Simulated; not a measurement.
# Timings for Ru2Pt: PBE and r²SCAN

The system is a crystal of composition Ru2Pt. A run at the r²SCAN level (3 atoms, 18×18×18 k mesh) needed 17 s, on 1 thread of an AMD EPYC 9R45 (Zen 5). Every run below took under a minute.

Cell: 3 atoms, space group I4/mmm, edges of 6.140 Å, angles of 154.4°, 154.4° and 36.5°, 14.40 Å³ per atom. Single points with forces and stress, computed with an electronic-structure code. Settings: an 18×18×18 k mesh; no spin polarisation. Each run used 1 thread of an AMD EPYC 9R45 (Zen 5).
- PBE (plane waves to 420 eV with PAW; also bands on a path, DOS, Bader charges, populations and fields on a grid): 37 s; no gap, pressure 0.0 GPa, largest force 0.002 eV/Å
- r²SCAN (plane waves to 500 eV with PAW): 17 s; no gap, pressure −6.2 GPa, largest force 0.159 eV/Å

No cost ratio is given, since the runs differ in settings.

The r²SCAN run was launched with `dft run input.yaml --threads 1 --pin off --max-ram 2560MiB --backend cpu --events-out ev --progress --plain --runs-dir out`.

Each time is the wall time of a single run on a host shared with other jobs, which makes it rough. The times of the program are those of a development build of December 2026. The results hold for the settings shown, and need not be converged.
